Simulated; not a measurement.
# Zr7AsO16: results and run times by method

The system is a supercell of composition Zr7AsO16 with a charge of −1 per cell. A run at the HSE06 level (24 atoms, 1×1×1 shifted k mesh) finished in 8.8 s, on 8 threads of an Intel Xeon Platinum 8488C (Sapphire Rapids), building on an earlier run. Every run below took under ten seconds.

Cell: 24 atoms, edges of 7.358 Å, angles of 121°, 121° and 88.2°, 11.55 Å³ per atom. Single points with forces, run with an electronic-structure code. Settings: a 1×1×1 shifted k mesh; no spin polarisation. Each run used 8 threads of an Intel Xeon Platinum 8488C (Sapphire Rapids).
- PBE (plane waves to 550 eV with PAW (an earlier set)): 2.1 s; gap 3.49 eV, largest force 0.018 eV/Å
- r²SCAN (plane waves to 500 eV with PAW (an earlier set)): 2.4 s; gap 3.86 eV, largest force 0.745 eV/Å
- HSE06 (plane waves to 420 eV with PAW (an earlier set); started from an earlier run; also populations and analysis of states): 8.8 s; gap 4.80 eV, largest force 0.851 eV/Å

No ratio to PBE is drawn for r²SCAN or HSE06, since the runs differ in settings.

The HSE06 run was launched with `dft run input.yaml --threads 8 --pin off --max-ram 18841MiB --backend cpu --events-out ev --progress --plain --runs-dir out`.

Times are wall-clock times, each measured once on a shared host, where other jobs can slow it. The times of the program are those of a development build of December 2026. Gaps lie between the cell's highest filled and lowest empty level on the k mesh. The 1×1×1 mesh is coarse, and a denser one would cost more. The results hold for the settings shown, and need not be converged.
